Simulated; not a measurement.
# Timings for CH4O2Si: r²SCAN, B3LYP and more

CH4O2Si (SMILES O[SiH]1CO1) has 8 atoms, and is taken here as neutral and with spin multiplicity 1. A geometry optimisation at the B3LYP/def2-SVP level (80 basis functions) took 24 s, on 1 thread of an Arm Neoverse V1. Every run below took under a minute.

Neighbour distances at the start include: Si–O 1.62 to 1.64 Å, Si–C 1.84 Å, C–O 1.48 Å, Si–H 1.43 Å. Geometry optimisations, run with an electronic-structure code.

| Method | Basis | Energy (hartree) | Dipole (D) | Wall time | Hardware | Notes |
| --- | --- | --- | --- | --- | --- | --- |
| r²SCAN | 6-31G* (72 functions) | −480.32187 | 1.82 | 24 s | 1 thread, Arm Neoverse V1 | no search from other starts |
| B3LYP | def2-SVP (80 functions) | −480.24796 | 1.78 | 24 s | 1 thread, Arm Neoverse V1 |  |
| PBE0-D4 | def2-SVP (80 functions) | −479.90438 | 1.79 | 20 s | 1 thread, Intel Xeon Platinum 8488C (Sapphire Rapids) |  |

No ratio to r²SCAN/6-31G* is drawn for B3LYP/def2-SVP or PBE0-D4/def2-SVP, since the runs differ in hardware or settings.

The B3LYP/def2-SVP run was launched with `dft run input.yaml --threads 1 --pin off --max-ram 2048MiB --backend cpu --events-out ev --progress --plain --runs-dir out`.

Each time is the wall time of a single run on a shared host, where other jobs can slow it. The times of the program are those of a development build of December 2026. Unless noted, its times include a search for a lower state from other starts. Results belong to these settings; their convergence is not shown here.
